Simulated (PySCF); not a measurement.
# What CAM-B3LYP and PBE0 cost for C4H16BNOSi

C4H16BNOSi (SMILES [BH3-][NH2+]CO[Si](C)(C)C) has 24 atoms, and is taken here as neutral and with spin multiplicity 1. An NMR calculation at the PBE0/pcSseg-1 level (223 basis functions) took 78 s in PySCF, on 1 thread of an Arm Neoverse N1. Every run below took under five minutes.

Neighbour distances include: Si–O 1.70 Å, Si–C 1.86 to 1.88 Å, C–O 1.38 Å, C–N 1.47 Å. NMR calculations, computed with PySCF 2.14.0 (with in-house routines). Settings: pcSseg-1 (223 functions); density fitting. Hardware for each run: 1 thread of an Arm Neoverse N1.

| Method | Mean C shielding (ppm) | Mean H shielding (ppm) | HOMO–LUMO gap (eV) | Wall time | Notes |
| --- | --- | --- | --- | --- | --- |
| CAM-B3LYP | 164.1 | 30.04 | 10.40 | 1.8 min |  |
| PBE0 | 167.0 | 29.93 | 9.05 | 78 s | continuum solvent, dimethylsulfoxide |

No cost ratio is given, since the runs differ in settings.

Each time is the wall time of a single run on a host shared with other jobs, which makes it rough. Results belong to these settings; their convergence is not shown here.
